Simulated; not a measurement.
# The cost of calculations on B2As2

B2As2 has 4 atoms, and is taken here as neutral and with spin multiplicity 5, which need not be its ground state. A run at the RPA@PBE/def2-TZVP level (158 basis functions) took 7.5 s, on 2 threads of an Intel Xeon Platinum 8259CL (Cascade Lake), building on an earlier run. Every run below took under a minute.

Neighbour distances: B–As 1.90 to 2.02 Å, B–B 1.67 Å. Single points, computed with an electronic-structure code. Settings: unrestricted; no search from other starts; started from an earlier run. Hardware for each run: 2 threads of an Intel Xeon Platinum 8259CL (Cascade Lake).

| Method | Basis | Energy (hartree) | Correlation energy (hartree) | Wall time | Notes |
| --- | --- | --- | --- | --- | --- |
| PBE-D4 | def2-TZVP (158 functions) | −4520.56586 | – | 4.5 s |  |
| revPBE-D4 | def2-TZVP (158 functions) | −4520.95986 | – | 3.6 s |  |
| B97M-V | def2-TZVP (158 functions) | −4520.50038 | – | 16 s |  |
| r²SCAN-D4 | def2-TZVP (158 functions) | −4521.26399 | – | 9.0 s |  |
| HF | STO-3G (46 functions) | −4467.16995 | – | 1.0 s |  |
| B3LYP-D4 | def2-TZVP (158 functions) | −4521.39470 | – | 6.5 s |  |
| HSE06-D4 | def2-TZVP (158 functions) | −4520.69919 | – | 10 s |  |
| PBE0-D4 | def2-TZVP (158 functions) | −4520.69846 | – | 8.5 s |  |
| PBE-QIDH | def2-TZVP (158 functions) | −4520.03040 | – | 12 s | 20 frozen orbitals |
| MP2 | def2-TZVP (158 functions) | −4518.29052 | −0.62454 | 8.5 s | 20 frozen orbitals |
| RPA@PBE | def2-TZVP (158 functions) | −4518.59933 | −0.99575 | 7.5 s | 20 frozen orbitals |

No ratio to PBE-D4/def2-TZVP is drawn for the higher levels, because of a start from an earlier run.

The RPA@PBE/def2-TZVP run was launched with `dft run in.yaml --threads 2 --pin off --events-out ev --progress --plain --max-ram 4352MiB`.

Times are wall-clock times, each measured once on a shared host, where other jobs can slow it. The program was a development build of December 2026, and later builds may differ in speed. The results hold for the settings shown, and need not be converged.
